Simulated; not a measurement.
Timings for C2H4BClF: HF and r²SCAN

C2H4BClF (SMILES CC(F)[B+]Cl) has 9 atoms, and is taken here with a charge of +1 and with spin multiplicity 1. A run at the r²SCAN-D4/def2-SVP level (94 basis functions) took 3.6 s, on 2 threads of an Intel Xeon at 2.5 GHz (Skylake/Cascade Lake).

Neighbour distances include: B–Cl 1.54 Å, C–F 1.38 Å, C–C 1.55 Å, B–C 1.55 Å. Single points, computed with an electronic-structure code. Each one ran with 2 threads of an Intel Xeon at 2.5 GHz (Skylake/Cascade Lake).

Method     Basis                    Energy (hartree)  Wall time  Notes
r²SCAN-D4  def2-SVP (94 functions)  −662.75989        3.6 s      no search from other starts
HF         STO-3G (33 functions)    −653.86108        0.68 s

No cost ratio is given, since the runs differ in settings.

The r²SCAN-D4/def2-SVP run was launched with:
    dft run input.yaml --threads 2 --pin off --max-ram 4350MiB --events-out events.jsonl --progress --plain --runs-dir runs

Times are wall-clock times, each measured once on a host shared with other jobs, which makes it rough. The program was a development build of December 2026, and later builds may differ in speed. Unless noted, its times include a search for a lower state from other starts. The results hold for the settings shown, and need not be converged.
